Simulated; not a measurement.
# What PBE and r²SCAN cost for ScTiF5

The system is a crystal of composition ScTiF5. A run at the r²SCAN level (7 atoms, 10×10×6 k mesh) took 59 s, on 1 thread of an Intel Xeon 6975P-C (Granite Rapids). Every run below took under five minutes.

Cell: 7 atoms, space group P4/mmm, edges of 3.495, 3.495 and 5.985 Å, angles of 90°, 10.44 Å³ per atom. Single points with forces, stress and populations, run with an electronic-structure code. Settings: a 10×10×6 k mesh; spin-polarised.

| Method | Basis | Gap (eV) | Pressure (GPa) | Largest force (eV/Å) | Net moment (μB) | Wall time | Hardware | Notes |
| --- | --- | --- | --- | --- | --- | --- | --- | --- |
| PBE | PAW, 420 eV | none | 0.0 | 0.000 | 1.99 | 1.8 min | 1 thread, Intel Xeon Platinum 8488C (Sapphire Rapids) | also bands on a path, DOS, Bader charges and fields on a grid |
| r²SCAN | PAW, 500 eV | none | −4.9 | 0.158 | 2.00 | 59 s | 1 thread, Intel Xeon 6975P-C (Granite Rapids) |  |

No cost ratio is given, since the runs differ in hardware and settings.

The r²SCAN run was launched with `dft run input.yaml --threads 1 --pin off --max-ram 2560MiB --backend cpu --events-out ev --progress --plain --runs-dir out`.

Times are wall-clock times, each measured once on a shared host, where other jobs can slow it. The program was a development build of December 2026, and later builds may differ in speed. With spin, its times can include a search for a lower state. Some runs may not have reached the lowest state. The results hold for the settings shown, and need not be converged.
